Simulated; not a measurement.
# The cost of calculations on C3H9NSn

C3H9NSn (SMILES [CH3][Sn][N](C)C) has 14 atoms, and is taken here as neutral and with spin multiplicity 1. A run at the r²SCAN-D4/def2-SVP level (127 basis functions) finished in 2.6 s, on 2 threads of an Arm Neoverse V2. Every run below took under ten seconds.

Neighbour distances: Sn–N 2.05 Å, Sn–C 2.26 Å, C–N 1.44 to 1.45 Å, C–H 1.08 to 1.10 Å. Single points, computed with an electronic-structure code. Each run used 2 threads of an Arm Neoverse V2.
- r²SCAN-D4 (def2-SVP, 127 functions; no search from other starts; core potential): 2.6 s; energy −388.61447 hartree, HOMO–LUMO gap 3.04 eV
- HF (STO-3G, 56 functions): 0.46 s; energy −6134.48799 hartree

No ratio is drawn from the two times, since the runs differ in settings.

The r²SCAN-D4/def2-SVP run was launched with `dft run input.yaml --threads 2 --pin off --max-ram 6090MiB --events-out events.jsonl --progress --plain --runs-dir runs`.

Each time is the wall time of a single run on a host shared with other jobs, which makes it rough. The times of the program are those of a development build of December 2026. Unless noted, its times include a search for a lower state from other starts. Results belong to these settings; their convergence is not shown here.
